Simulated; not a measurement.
How long does CCSD(T) take for C6H12O?

C6H12O (SMILES C=CC(C)(C)OC) has 19 atoms, and is taken here as neutral and with spin multiplicity 1. A run at the CCSD(T)/def2-SVP level (158 basis functions) finished in 2.5 min, on 2 threads of an Intel Xeon at 2.5 GHz (Skylake/Cascade Lake). Every run below took under five minutes.

Neighbour distances: C–O 1.41 to 1.44 Å, C–C 1.33 to 1.53 Å, C–H 1.09 to 1.11 Å. Single points, run with an electronic-structure code. Each one ran with 2 threads of an Intel Xeon at 2.5 GHz (Skylake/Cascade Lake).

Method   Basis                       Energy (hartree)  Correlation energy (hartree)  Wall time  Notes
MP2      def2-TZVPP (385 functions)  −310.40513        −1.26775                      59 s       7 frozen orbitals
CCSD(T)  def2-SVP (158 functions)    −309.93701        −1.14572                      2.5 min    7 frozen orbitals

No ratio is drawn from the two times, since the runs differ in settings.

Another geometry was used too. Neighbour distances: C–O 1.41 to 1.43 Å, C–C 1.32 to 1.54 Å, C–H 1.08 to 1.10 Å. Single point, computed with an electronic-structure code. Settings: def2-SVP (158 functions); no search from other starts. r²SCAN-D4 took 8.1 s on 2 threads of an Intel Xeon at 2.5 GHz (Skylake/Cascade Lake). Result: energy −310.63010 hartree, HOMO–LUMO gap 5.51 eV.

The CCSD(T)/def2-SVP run was launched with:
    dft run input.yaml --threads 2 --pin off --max-ram 5220MiB --events-out events.jsonl --progress --plain --runs-dir runs

Each time is the wall time of a single run on a host shared with other jobs, which makes it rough. The times of the program are those of a development build of December 2026. Unless noted, its times include a search for a lower state from other starts. Results belong to these settings; their convergence is not shown here.
